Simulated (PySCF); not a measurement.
# C6H12: results and run times by method

C6H12 (SMILES CCC1CCC1) has 18 atoms, and is taken here as neutral and with spin multiplicity 1. An NMR calculation at the ωB97X-D/pcSseg-1 level (162 basis functions) needed 55 s in PySCF, on 1 thread of an AMD EPYC.

Neighbour distances: C–C 1.52 to 1.55 Å, C–H 1.10 Å. NMR calculations, run with PySCF 2.14.0 (with in-house routines). Settings: pcSseg-1 (162 functions); density fitting. Each run used 1 thread of an AMD EPYC.
- PBE: 42 s; mean C shielding 155.1 ppm, mean H shielding 29.51 ppm, HOMO–LUMO gap 7.44 eV
- ωB97X-D (continuum solvent, chloroform): 55 s; mean C shielding 161.9 ppm, mean H shielding 29.78 ppm, HOMO–LUMO gap 13.35 eV

No ratio is drawn from the two times, since the runs differ in settings.

Each time is the wall time of a single run on a host shared with other jobs, which makes it rough. The results hold for the settings shown, and need not be converged.
